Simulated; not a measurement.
# CCaFP: results and run times by method

CCaFP (SMILES [F][Ca]1[C][P]1) has 4 atoms, and is taken here as neutral and with spin multiplicity 3, which need not be its ground state. A run at the CCSD(T)/def2-TZVPP level (140 basis functions) took 4.1 min, on 1 thread of an Arm Neoverse V1. Every run below took under five minutes.

Neighbour distances: Ca–P 2.82 Å, Ca–F 1.96 Å, Ca–C 2.53 Å, C–P 1.65 Å. Single points, run with an electronic-structure code. Settings: unrestricted. Hardware for each run: 1 thread of an Arm Neoverse V1.

| Method | Basis | Energy (hartree) | Correlation energy (hartree) | Dipole (D) | Wall time | Notes |
| --- | --- | --- | --- | --- | --- | --- |
| PBE0 | def2-TZVPD (156 functions) | −1156.44353 | – | 0.78 | 25 s | also forces |
| CCSD(T) | def2-TZVPP (140 functions) | −1155.60062 | −0.76893 | – | 4.1 min | 12 frozen orbitals |

No cost ratio is given, since the runs differ in settings. ⟨S²⟩ of the unrestricted determinant reaches 2.46, against 2.00 for a pure spin state. The T1 diagnostic reaches 0.050, so coupled cluster is less dependable here than usual.

The CCSD(T)/def2-TZVPP run was launched with `dft run input.yaml --threads 1 --pin off --max-ram 2610MiB --events-out events.jsonl --progress --plain --runs-dir runs`.

Times are wall-clock times, each measured once on a shared host, where other jobs can slow it. The times of the program are those of a development build of December 2026. Unless noted, its times include a search for a lower state from other starts. Results belong to these settings; their convergence is not shown here.
